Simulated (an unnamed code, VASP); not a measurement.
Cd6Si6P11H: results and run times by method

The system is a supercell of composition Cd6Si6P11H with a charge of +1 per cell. A run at the HSE06 level (24 atoms, 1×1×1 shifted k mesh) finished in 9.0 s in the unnamed code, on one NVIDIA H100 GPU and 4 threads of an AMD EPYC 7R13 (Zen 3).

Cell: 24 atoms, edges of 6.595, 6.595 and 19.786 Å, angles of 129.3°, 129.3° and 74.5°, 20.91 Å³ per atom. Single point with forces, populations and analysis of states, run with the unnamed code. Settings: plane waves to 420 eV with PAW; a 1×1×1 shifted k mesh; spin-polarised; symmetry off. HSE06 took 9.0 s on one NVIDIA H100 GPU and 4 threads of an AMD EPYC 7R13 (Zen 3). Result: largest force 0.261 eV/Å.

At one k point in this cell, the results of HSE06 may be off.

The cell is the same as above. Single point with forces, stress and populations, computed with VASP 6.6.1. Settings: plane waves to 400 eV with PAW (Cd, H, P, Si); a 1×1×1 shifted k mesh; spin-polarised; symmetry off; PBEsol. Result: largest force 0.042 eV/Å, net moment 0.97 μB.

The HSE06 run was launched with:
    dft run in.yaml --threads 4 --pin off --max-ram 42750MiB --runs-dir r --events-out ev --progress --plain --backend cuda --devices 0, --max-vram 37GiB

Times are wall-clock times, each measured once on a shared host, where other jobs can slow it. Other jobs may have used the GPU too. The unnamed code was a development build of December 2026, and later builds may differ in speed. With spin, its times can include a search for a lower state. The 1×1×1 mesh is coarse, and a denser one would cost more. Results belong to these settings; their convergence is not shown here.
